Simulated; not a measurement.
The cost of calculations on CBFN

CBFN (SMILES [C-]#[N+][B+]F) has 4 atoms, and is taken here with a charge of +1 and with spin multiplicity 1. A run at the CCSD(T)/def2-TZVPP level (124 basis functions) needed 15 s, on 1 thread of an Intel Xeon at 2.5 GHz (Skylake/Cascade Lake).

Neighbour distances: B–F 1.24 Å, C–N 1.22 Å, B–N 1.32 Å. Single points, run with an electronic-structure code. Hardware for each run: 1 thread of an Intel Xeon at 2.5 GHz (Skylake/Cascade Lake).

Method   Basis                       Energy (hartree)  Correlation energy (hartree)  HOMO–LUMO gap (eV)  Wall time  Notes
PBE0     def2-TZVPD (151 functions)  −217.04522        –                             6.95                6.0 s      also forces
CCSD(T)  def2-TZVPP (124 functions)  −216.88857        −0.65168                      –                   15 s       4 frozen orbitals

No cost ratio is given, since the runs differ in settings.

Another geometry was used too. Neighbour distances: B–F 1.22 Å, C–N 1.18 Å, B–N 1.33 Å. Single point, run with an electronic-structure code. Settings: def2-SVP (56 functions); no search from other starts. r²SCAN-D4 took 1.9 s on 1 thread of an Intel Xeon at 2.5 GHz (Skylake/Cascade Lake). Result: energy −216.91670 hartree.

The CCSD(T)/def2-TZVPP run was launched with:
    dft run input.yaml --threads 1 --pin off --max-ram 2610MiB --events-out events.jsonl --progress --plain --runs-dir runs

Each time is the wall time of a single run on a host shared with other jobs, which makes it rough. The times of the program are those of a development build of December 2026. Unless noted, its times include a search for a lower state from other starts. Results belong to these settings; their convergence is not shown here.
